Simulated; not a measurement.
# Timings for Ba4Sb2O: PBEsol, HSE06 and more

The system is a crystal of composition Ba4Sb2O. A run at the HSE06 level (7 atoms, 4×4×4 k mesh) finished in 9.7 min, on 2 threads of an Intel Xeon Platinum 8488C (Sapphire Rapids). Every run below took under ten minutes.

Cell: 7 atoms, space group I4/mmm, edges of 9.758 Å, angles of 149.1°, 149.1° and 44.3°, 34.94 Å³ per atom. Single points with forces, stress, DOS, Bader charges, populations and fields on a grid, computed with an electronic-structure code. Settings: plane waves to 420 eV with PAW (an earlier set); no spin polarisation. Each one ran with 2 threads of an Intel Xeon Platinum 8488C (Sapphire Rapids).

| Method | k mesh | Gap (eV) | Pressure (GPa) | Largest force (eV/Å) | Wall time | Notes |
| --- | --- | --- | --- | --- | --- | --- |
| PBEsol | 8×8×8 | 0.53 | 0.0 | 0.005 | 50 s | also bands on a path |
| HSE06 | 4×4×4 | 1.11 | 1.5 | 0.041 | 9.7 min | also bands on a path |
| PBE0 | 4×4×4 | 1.72 | 1.5 | 0.038 | 3.6 min |  |

No ratio to PBEsol is drawn for HSE06 or PBE0, since the runs differ in settings.

The HSE06 run was launched with `dft run input.yaml --threads 2 --pin off --max-ram 5632MiB --backend cpu --events-out ev --progress --plain --runs-dir out`.

Each time is the wall time of a single run on a host shared with other jobs, which makes it rough. The program was a development build of December 2026, and later builds may differ in speed. Gaps are read on the k mesh, which can miss the band edges. The results hold for the settings shown, and need not be converged.
